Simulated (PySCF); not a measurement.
C5H13B at 5 levels of theory: results, times and hardware

C5H13B (SMILES BC(C)(C)CC) has 19 atoms, and is taken here as neutral and with spin multiplicity 1. An NMR calculation at the BHandHLYP/pcSseg-1 level (167 basis functions) needed 18 s in PySCF, on 1 thread of an Arm Neoverse V1.

Neighbour distances: C–C 1.52 to 1.55 Å, B–C 1.56 Å, C–H 1.10 to 1.11 Å, B–H 1.21 Å. NMR calculations, computed with PySCF 2.14.0 (with in-house routines). Settings: pcSseg-1 (167 functions); density fitting. Each one ran with 1 thread of an Arm Neoverse V1.

Method     Mean C shielding (ppm)  Mean H shielding (ppm)  HOMO–LUMO gap (eV)  Wall time
LDA        154.2                   28.76                   4.32                25 s
PBE        153.9                   29.18                   4.57                32 s
BHandHLYP  159.9                   29.57                   9.23                18 s
CAM-B3LYP  157.7                   29.39                   9.41                25 s
WP04       146.5                   29.80                   6.41                19 s

No ratio to PBE is drawn for BHandHLYP, CAM-B3LYP or WP04, because of possibly different loads on the hosts.

Times are wall-clock times, each measured once on a host shared with other jobs, which makes it rough. Results belong to these settings; their convergence is not shown here.
